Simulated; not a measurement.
# Timings for Ca3ZrN3: PBE and r²SCAN

The system is a crystal of composition Ca3ZrN3. A run at the r²SCAN level (14 atoms, 6×6×6 k mesh) took 63 s, on 1 thread of an AMD EPYC 7R43 (Zen 3).

Cell: 14 atoms, space group P6_3/m, edges of 7.946, 7.946 and 4.980 Å, angles of 90°, 90° and 120°, 19.45 Å³ per atom. Single points with forces and stress, run with an electronic-structure code. Settings: a 6×6×6 k mesh; no spin polarisation. Hardware for each run: 1 thread of an AMD EPYC 7R43 (Zen 3).
- PBE (plane waves to 420 eV with PAW; also bands on a path, DOS and populations): 3.4 min; no gap, pressure 0.0 GPa, largest force 0.004 eV/Å
- r²SCAN (plane waves to 500 eV with PAW): 63 s; no gap, pressure −1.0 GPa, largest force 0.065 eV/Å

No cost ratio is given, since the runs differ in settings.

The r²SCAN run was launched with `dft run input.yaml --threads 1 --pin off --max-ram 2560MiB --backend cpu --events-out ev --progress --plain --runs-dir out`.

Times are wall-clock times, each measured once on a host shared with other jobs, which makes it rough. The program was a development build of December 2026, and later builds may differ in speed. The results hold for the settings shown, and need not be converged.
